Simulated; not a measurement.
# The cost of calculations on C17H40Si17

C17H40Si17 has 74 atoms, and is taken here as neutral and with spin multiplicity 1. A run at the RPA@PBE/def2-SVP level (744 basis functions) finished in 25 s, on one NVIDIA H100 GPU and 4 threads of an AMD EPYC 7R13 (Zen 3), building on an earlier run. Every run below took under a minute.

Neighbour distances: Si–C 1.89 to 1.91 Å, Si–H 1.51 Å, C–H 1.11 Å. Single points, computed with an electronic-structure code. Settings: def2-SVP (744 functions); no search from other starts; started from an earlier run. Each run used one NVIDIA H100 GPU and 4 threads of an AMD EPYC 7R13 (Zen 3).
- PBE-D4 (density fitting; also forces): 7.0 s; energy −5588.51596 hartree, HOMO–LUMO gap 5.15 eV, dipole 0.32 D
- r²SCAN-D4 (density fitting): 7.5 s; energy −5591.07933 hartree, HOMO–LUMO gap 5.62 eV
- PBE0-D4 (density fitting; also forces): 9.0 s; energy −5589.16041 hartree, HOMO–LUMO gap 7.05 eV, dipole 0.31 D
- MP2 (102 frozen orbitals): 15 s; energy −5581.36232 hartree, correlation energy −4.00958 hartree
- RPA@PBE (102 frozen orbitals): 25 s; energy −5583.72303 hartree, correlation energy −6.70029 hartree

No ratio to PBE-D4 is drawn for the higher levels, because of different settings or a start from an earlier run.

The RPA@PBE run was launched with `dft run in.yaml --threads 4 --pin off --events-out ev --progress --plain --max-ram 46080MiB --backend cuda --devices 0, --max-vram 37GiB`.

Each time is the wall time of a single run on a shared host, where other jobs can slow it. Other jobs may have used the GPU too. The program was a development build of December 2026, and later builds may differ in speed. Results belong to these settings; their convergence is not shown here.
